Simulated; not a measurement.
# Al2BiN at 3 levels of theory: results, times and hardware

The system is a crystal of composition Al2BiN. A run at the HSE06 level (4 atoms, 4×4×4 k mesh) took 16 s, on 4 threads of an Arm Neoverse V1. Every run below took under five minutes.

Cell: 4 atoms, space group R3m, edges of 9.044 Å, angles of 20°, 19.02 Å³ per atom. Single points with forces and stress, run with an electronic-structure code. Settings: no spin polarisation.

| Method | Basis | k mesh | Gap (eV) | Pressure (GPa) | Largest force (eV/Å) | Wall time | Hardware | Notes |
| --- | --- | --- | --- | --- | --- | --- | --- | --- |
| PBE | PAW, 420 eV | 6×6×6 | none | 3.1 | 0.253 | 1.3 s | 4 threads, Arm Neoverse V1 |  |
| r²SCAN | PAW, 500 eV | 10×10×10 | none | 0.0 | 0.151 | 33 s | 2 threads, Arm Neoverse V1 | also bands on a path and fields on a grid |
| HSE06 | PAW, 420 eV | 4×4×4 | none | −1.3 | 0.259 | 16 s | 4 threads, Arm Neoverse V1 |  |

No ratio to PBE is drawn for r²SCAN or HSE06, since the runs differ in hardware or settings.

Starting cell: 4 atoms, space group R3m, edges of 8.857 Å, angles of 20.7°, 18.94 Å³ per atom. Relaxation of cell and atoms, run with an electronic-structure code. Settings: plane waves to 500 eV with PAW; an 8×8×8 k mesh; no spin polarisation. r²SCAN took 71 s on 2 threads of an Arm Neoverse V1. Result: relaxed volume 19.02 Å³/atom, no gap.

The HSE06 run was launched with `dft run input.yaml --threads 4 --pin off --max-ram 3686MiB --backend cpu --events-out ev --progress --plain --runs-dir out`.

Times are wall-clock times, each measured once on a shared host, where other jobs can slow it. The program was a development build of December 2026, and later builds may differ in speed. The 4×4×4 mesh is coarse, and a denser one would cost more. Results belong to these settings; their convergence is not shown here.
